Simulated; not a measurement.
# Timings for Li3IrSe3: PBE and r²SCAN

The system is a crystal of composition Li3IrSe3. A run at the r²SCAN level (7 atoms, 12×12×4 k mesh) took 2.5 min, on 1 thread of an Intel Xeon at 2.5 GHz (Skylake/Cascade Lake). Every run below took under five minutes.

Cell: 7 atoms, space group P3m1, edges of 4.185, 4.185 and 8.578 Å, angles of 90°, 90° and 120°, 18.59 Å³ per atom. Single points with forces and stress, run with an electronic-structure code. Settings: no spin polarisation. Each run used 1 thread of an Intel Xeon at 2.5 GHz (Skylake/Cascade Lake).

| Method | Basis | k mesh | Gap (eV) | Pressure (GPa) | Largest force (eV/Å) | Wall time |
| --- | --- | --- | --- | --- | --- | --- |
| PBE | PAW, 420 eV | 6×6×4 | none | 0.0 | 0.041 | 25 s |
| r²SCAN | PAW, 500 eV | 12×12×4 | none | −1.2 | 0.272 | 2.5 min |

No cost ratio is given, since the runs differ in settings.

The r²SCAN run was launched with `dft run input.yaml --threads 1 --pin off --max-ram 2560MiB --backend cpu --events-out ev --progress --plain --runs-dir out`.

Each time is the wall time of a single run on a shared host, where other jobs can slow it. The times of the program are those of a development build of December 2026. Results belong to these settings; their convergence is not shown here.
